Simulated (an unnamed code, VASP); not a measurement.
# MgSiSb2: results and run times by method

The system is a crystal of composition MgSiSb2. A run at the HSE06 level (4 atoms, 6×6×2 k mesh) needed 30 s in the unnamed code, on 4 threads of an Arm Neoverse V2.

Cell: 4 atoms, space group P3m1, edges of 4.378, 4.378 and 7.407 Å, angles of 90°, 90° and 120°, 30.74 Å³ per atom. Single points with forces and stress, computed with the unnamed code. Settings: no spin polarisation.

| Method | Basis | k mesh | Gap (eV) | Pressure (GPa) | Largest force (eV/Å) | Wall time | Hardware | Notes |
| --- | --- | --- | --- | --- | --- | --- | --- | --- |
| PBE | PAW, 420 eV | 6×6×4 | none | 1.0 | 0.183 | 10 s | 2 threads, Arm Neoverse V2 | also bands on a path and fields on a grid |
| PBEsol | PAW, 420 eV | 6×6×2 | none | −0.6 | 0.164 | 1.3 s | 4 threads, Arm Neoverse V2 |  |
| r²SCAN | PAW, 500 eV | 6×6×4 | none | 0.0 | 0.000 | 12 s | 2 threads, Arm Neoverse V2 | also bands on a path |
| HSE06 | PAW, 420 eV | 6×6×2 | none | −0.2 | 0.158 | 30 s | 4 threads, Arm Neoverse V2 |  |
| PBE0 | PAW, 420 eV | 6×6×2 | none | −0.4 | 0.180 | 72 s | 2 threads, Arm Neoverse V2 |  |

With matching settings and hardware, HSE06 took about 23 times as long as PBEsol. No ratio to PBEsol is drawn for r²SCAN or PBE0, since the runs differ in hardware or settings.

Starting cell: 4 atoms, space group P3m1, edges of 4.406, 4.406 and 7.473 Å, angles of 90°, 90° and 120°, 31.40 Å³ per atom. Relaxations of cell and atoms, computed with VASP 6.6.1. Settings: a 6×6×4 k mesh; no spin polarisation.

| Method | Basis | Relaxed volume (Å³/atom) | Gap (eV) |
| --- | --- | --- | --- |
| LDA | PAW (Mg, Sb, Si), 600 eV | 29.46 | none |
| r²SCAN | PAW (Mg, Sb, Si), 660 eV | 30.79 | none |

Starting cell: 4 atoms, space group P3m1, edges of 4.378, 4.378 and 7.407 Å, angles of 90°, 90° and 120°, 30.74 Å³ per atom. Relaxation of cell and atoms, run with VASP 6.6.1. Settings: plane waves to 600 eV with PAW (Mg, Sb, Si); a 6×6×2 k mesh; no spin polarisation. HSE06 result: relaxed volume 30.39 Å³/atom, no gap.

The HSE06 (unnamed code) run was launched with `dft run input.yaml --threads 4 --pin off --max-ram 3686MiB --backend cpu --events-out ev --progress --plain --runs-dir out`.

Each time is the wall time of a single run on a host shared with other jobs, which makes it rough. The times of the unnamed code are those of a development build of December 2026. The results hold for the settings shown, and need not be converged.
